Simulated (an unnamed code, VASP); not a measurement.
# Timings for MgH2: PBE, G₀W₀@PBE and more

The system is a crystal of composition MgH2. A run at the G₀W₀@PBE level (6 atoms, 4×4×6 k mesh) finished in 1.8 min in the unnamed code, on 4 threads of an Intel Xeon Platinum 8488C (Sapphire Rapids).

Cell: 6 atoms, space group P4_2/mnm, edges of 4.485, 4.485 and 2.996 Å, angles of 90°, 10.05 Å³ per atom. Single points, computed with the unnamed code. Settings: no spin polarisation.

| Method | Basis | k mesh | Gap (eV) | Pressure (GPa) | Largest force (eV/Å) | Wall time | Hardware | Notes |
| --- | --- | --- | --- | --- | --- | --- | --- | --- |
| PBE | PAW, 420 eV | 6×6×8 | 3.84 | 1.0 | 0.016 | 1.5 s | 4 threads, Arm Neoverse V1 | also forces, stress, bands on a path and fields on a grid |
| PBEsol | PAW, 420 eV | 4×4×6 | 3.74 | 0.1 | 0.014 | 0.72 s | 4 threads, Arm Neoverse V1 | also forces, stress and fields on a grid |
| r²SCAN | PAW, 500 eV | 6×6×8 | 4.48 | 0.0 | 0.000 | 2.5 s | 4 threads, Arm Neoverse V1 | also forces, stress and bands on a path |
| HSE06 | PAW, 420 eV | 4×4×6 | 5.08 | 0.1 | 0.005 | 22 s | 4 threads, Arm Neoverse V1 | also forces, stress and bands on a path |
| LC-ωPBE | PAW, 420 eV | 4×4×6 | 10.24 | −0.1 | 0.011 | 11 s | 4 threads, Arm Neoverse V1 | also forces, stress and fields on a grid |
| PBE0 | PAW, 420 eV | 4×4×6 | 5.82 | 0.1 | 0.006 | 21 s | 4 threads, Arm Neoverse V1 | also forces, stress and bands on a path |
| PBE0 | PAW, 420 eV | 4×4×6 | 5.82 | 0.1 | 0.006 | 45 s | 1 × NVIDIA H100 + 2 threads, AMD EPYC 7R13 (Zen 3) | also forces, stress, bands on a path and fields on a grid |
| G₀W₀@PBE | PAW, 420 eV | 4×4×6 | 6.03 | – | – | 1.8 min | 4 threads, Intel Xeon Platinum 8488C (Sapphire Rapids) | 330 empty bands; screening to 180 eV; contour deformation |

No ratio to PBE is drawn for the higher levels, since the runs differ in hardware or settings. From PBEsol to HSE06 the gap goes from 3.74 to 5.08 eV. The 6.03 eV of G₀W₀@PBE is a quasiparticle gap; its starting point has 3.95 eV.

The cell is the same as above. Single points, computed with VASP 6.6.1. Settings: no spin polarisation.

| Method | Basis | k mesh | Gap (eV) | Pressure (GPa) | Largest force (eV/Å) | Notes |
| --- | --- | --- | --- | --- | --- | --- |
| PBE | PAW (H, Mg), 520 eV | 6×6×8 | 3.84 | 0.7 | 0.017 | also forces, stress and fields on a grid |
| r²SCAN | PAW (H, Mg), 520 eV | 6×6×8 | 4.46 | −0.4 | 0.001 | also forces, stress and fields on a grid |
| HSE06 | PAW (H, Mg), 520 eV | 4×4×6 | 5.04 | −0.2 | 0.008 | PRECFOCK = Fast; also forces, stress and fields on a grid |
| G₀W₀@PBE | PAW (H_GW, Mg_GW), 500 eV | 4×4×6 | 6.04 | – | – | 183 bands; screening to 120 eV; PRECFOCK = Fast |

From PBE to r²SCAN the gap goes from 3.84 to 4.46 eV. The 6.04 eV of G₀W₀@PBE is a quasiparticle gap; its starting point has 3.94 eV. r²SCAN and HSE06 include a first step with PBE.

The starting cell is the same as above. Relaxation of cell and atoms, computed with VASP 6.6.1. Settings: plane waves to 660 eV with PAW (H, Mg); a 6×6×8 k mesh; no spin polarisation; r²SCAN. Result: relaxed volume 9.99 Å³/atom, gap 4.47 eV.

r²SCAN includes a first relaxation with PBE.

Starting cell: 6 atoms, space group P4_2/mnm, edges of 4.489, 4.489 and 2.997 Å, angles of 90°, 10.06 Å³ per atom. Relaxation of cell and atoms, run with the unnamed code. Further output: fields on a grid. Settings: plane waves to 420 eV with PAW; a 6×6×8 k mesh; no spin polarisation. HSE06-D3(BJ) took 66 s on 4 threads of an Intel Xeon 6975P-C (Granite Rapids). Result: relaxed volume 9.60 Å³/atom, gap 4.99 eV.

The G₀W₀@PBE (unnamed code) run was launched with `dft run input.yaml --threads 4 --pin off --max-ram 9216MiB --backend cpu --events-out ev --progress --plain --runs-dir out`.

Times are wall-clock times, each measured once on a shared host, where other jobs can slow it. Other jobs may have used the GPU too. The unnamed code was a development build of December 2026, and later builds may differ in speed. Gaps are read on the k mesh, which can miss the band edges. Results belong to these settings; their convergence is not shown here.
